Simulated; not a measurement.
How long does HSE06 take for Ge13Si3?

The system is a periodic cell of composition Ge13Si3. A run at the HSE06 level (64 atoms, 1×1×1 k mesh) needed 43 s, on one NVIDIA GB300 GPU and 8 threads of an Arm Neoverse V2. Every run below took under a minute.

Cell: 64 atoms, space group P1, edges of 11.249 Å, angles of 90°, 22.24 Å³ per atom. Single point with forces, populations and analysis of states, computed with an electronic-structure code. Settings: plane waves to 420 eV with PAW; a 1×1×1 k mesh; no spin polarisation. HSE06 took 43 s on one NVIDIA GB300 GPU and 8 threads of an Arm Neoverse V2. Result: gap 1.00 eV, largest force 0.027 eV/Å.

Starting cell: 64 atoms, space group P1, edges of 11.259 Å, angles of 90°, 22.30 Å³ per atom. Relaxation of the atoms and part of the cell, run with an electronic-structure code. Further output: populations. Settings: plane waves to 420 eV with PAW; a 1×1×1 shifted k mesh; no spin polarisation. PBEsol took 7.3 s on one NVIDIA GB300 GPU and 8 threads of an Arm Neoverse V2. Result: relaxed volume 22.24 Å³/atom, gap 1.42 eV.

Times are wall-clock times, each measured once on a host shared with other jobs, which makes it rough. Other jobs may have used the GPU too. The times of the program are those of a development build of December 2026. Gaps are read on the k mesh, which can miss the band edges. Results belong to these settings; their convergence is not shown here.
